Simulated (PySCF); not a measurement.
# The cost of calculations on C7H10O

C7H10O (SMILES C=CC(C=C)=CCO) has 18 atoms, and is taken here as neutral and with spin multiplicity 1. An NMR calculation at the PBE0/IGLO-II level (236 basis functions) needed 54 s in PySCF, on 1 thread of an Intel Xeon Platinum 8259CL (Cascade Lake). Every run below took under a minute.

Neighbour distances: C–O 1.41 Å, C–C 1.32 to 1.50 Å, O–H 0.96 Å, C–H 1.08 to 1.10 Å. NMR calculations, run with PySCF 2.14.0 (with in-house routines). Settings: density fitting. Each one ran with 1 thread of an Intel Xeon Platinum 8259CL (Cascade Lake).
- B97-2 (cc-pVDZ, 162 functions; also field gradients): 53 s; mean C shielding 79.5 ppm, mean H shielding 26.91 ppm, HOMO–LUMO gap 5.16 eV
- PBE0 (IGLO-II, 236 functions; continuum solvent, benzene): 54 s; mean C shielding 62.6 ppm, mean H shielding 26.90 ppm, HOMO–LUMO gap 5.40 eV

No cost ratio is given, since the runs differ in settings.

Times are wall-clock times, each measured once on a host shared with other jobs, which makes it rough. Results belong to these settings; their convergence is not shown here.
